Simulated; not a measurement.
# Timings for CH10AlBSi2: HF and r²SCAN

CH10AlBSi2 has 15 atoms, and is taken here as neutral and with spin multiplicity 1. A run at the r²SCAN-D4/def2-SVP level (132 basis functions) finished in 3.9 s, on 2 threads of an Arm Neoverse V2.

Neighbour distances include: Al–Si 2.45 Å, Si–C 1.89 to 1.99 Å, B–Si 2.32 Å, Al–B 2.46 Å. Single points, run with an electronic-structure code. Each one ran with 2 threads of an Arm Neoverse V2.

| Method | Basis | Energy (hartree) | Wall time | Notes |
| --- | --- | --- | --- | --- |
| r²SCAN-D4 | def2-SVP (132 functions) | −889.91373 | 3.9 s | no search from other starts |
| HF | STO-3G (47 functions) | −877.80258 | 0.22 s |  |

No cost ratio is given, since the runs differ in settings.

The r²SCAN-D4/def2-SVP run was launched with `dft run input.yaml --threads 2 --pin off --max-ram 4350MiB --events-out events.jsonl --progress --plain --runs-dir runs`.

Times are wall-clock times, each measured once on a shared host, where other jobs can slow it. The program was a development build of December 2026, and later builds may differ in speed. Unless noted, its times include a search for a lower state from other starts. The results hold for the settings shown, and need not be converged.
